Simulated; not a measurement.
# The cost of calculations on GaBSnH2Se

GaBSnH2Se has 6 atoms, and is taken here as neutral and with spin multiplicity 1. A run at the CCSD(T)/def2-SVP level (114 basis functions) finished in 24 s, on 2 threads of an Arm Neoverse V1. Every run below took under a minute.

Neighbour distances include: Sn–Se 2.91 Å, Ga–Se 2.68 Å, B–Sn 2.28 Å, B–Se 1.94 Å. Single points, computed with an electronic-structure code. Settings: core potential. Each one ran with 2 threads of an Arm Neoverse V1.
- MP2 (def2-TZVPP, 205 functions; 23 frozen orbitals): 9.6 s; energy −4563.22505 hartree, correlation energy −0.90037 hartree
- CCSD(T) (def2-SVP, 114 functions; 23 frozen orbitals): 24 s; energy −4562.40685 hartree, correlation energy −0.66292 hartree

No cost ratio is given, since the runs differ in settings.

Another geometry was used too. Neighbour distances include: Sn–Se 2.70 Å, Ga–Se 2.71 Å, B–Sn 2.23 Å, B–Se 1.90 Å. Single point, computed with an electronic-structure code. Settings: def2-SVP (114 functions); no search from other starts; core potential. r²SCAN-D4 took 3.0 s on 2 threads of an Arm Neoverse V1. Result: energy −4566.26907 hartree.

The CCSD(T)/def2-SVP run was launched with `dft run input.yaml --threads 2 --pin off --max-ram 4350MiB --events-out events.jsonl --progress --plain --runs-dir runs`.

Each time is the wall time of a single run on a host shared with other jobs, which makes it rough. The program was a development build of December 2026, and later builds may differ in speed. Unless noted, its times include a search for a lower state from other starts. Results belong to these settings; their convergence is not shown here.
